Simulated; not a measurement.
# How long does r²SCAN take for C2H3CaCl?

C2H3CaCl has 7 atoms, and is taken here as neutral and with spin multiplicity 1. A run at the r²SCAN-D4/def2-SVP level (85 basis functions) needed 1.9 s, on 2 threads of an Arm Neoverse V2. Every run below took under ten seconds.

Neighbour distances include: Ca–Cl 2.50 Å, Ca–C 2.36 to 3.07 Å, C–C 1.25 Å, Ca–H 1.73 to 2.57 Å. Single points, run with an electronic-structure code. Each run used 2 threads of an Arm Neoverse V2.
- r²SCAN-D4 (def2-SVP, 85 functions; no search from other starts): 1.9 s; energy −1215.31711 hartree
- HF (STO-3G, 35 functions): 0.14 s; energy −1200.91979 hartree

No cost ratio is given, since the runs differ in settings.

The r²SCAN-D4/def2-SVP run was launched with `dft run input.yaml --threads 2 --pin off --max-ram 4350MiB --events-out events.jsonl --progress --plain --runs-dir runs`.

Times are wall-clock times, each measured once on a shared host, where other jobs can slow it. The program was a development build of December 2026, and later builds may differ in speed. Unless noted, its times include a search for a lower state from other starts. Results belong to these settings; their convergence is not shown here.
